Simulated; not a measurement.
# What PBE and CCSD(T) cost for BSiH3O2

BSiH3O2 has 7 atoms, and is taken here as neutral and with spin multiplicity 1. A run at the CCSD(T)/def2-TZVPP level (177 basis functions) took 19 s, on 2 threads of an Intel Xeon Platinum 8559C (Emerald Rapids).

Neighbour distances include: Si–O 1.66 Å, B–Si 2.11 Å, B–O 1.35 Å, O–H 0.96 Å. Single points, computed with an electronic-structure code. Settings: def2-TZVPP (177 functions). Each one ran with 2 threads of an Intel Xeon Platinum 8559C (Emerald Rapids).
- PBE-D4: 1.2 s; energy −466.35481 hartree
- r²SCAN-D4: 1.6 s; energy −466.57665 hartree
- B3LYP-D4: 1.6 s; energy −466.73524 hartree
- PBE0-D4: 1.6 s; energy −466.38178 hartree, HOMO–LUMO gap 3.25 eV
- ωB97M-V: 4.0 s; energy −466.62715 hartree
- CCSD(T) (8 frozen orbitals): 19 s; energy −465.93057 hartree, correlation energy −0.73168 hartree

On like hardware and at like settings, r²SCAN-D4 took about 1.4 times as long as PBE-D4, ωB97M-V about 3.3 times and CCSD(T) about 15 times.

The CCSD(T) run was launched with `dft run in.yaml --threads 2 --pin off --events-out ev --progress --plain --max-ram 4352MiB`.

Times are wall-clock times, each measured once on a host shared with other jobs, which makes it rough. The times of the program are those of a development build of December 2026. Unless noted, its times include a search for a lower state from other starts. The results hold for the settings shown, and need not be converged.
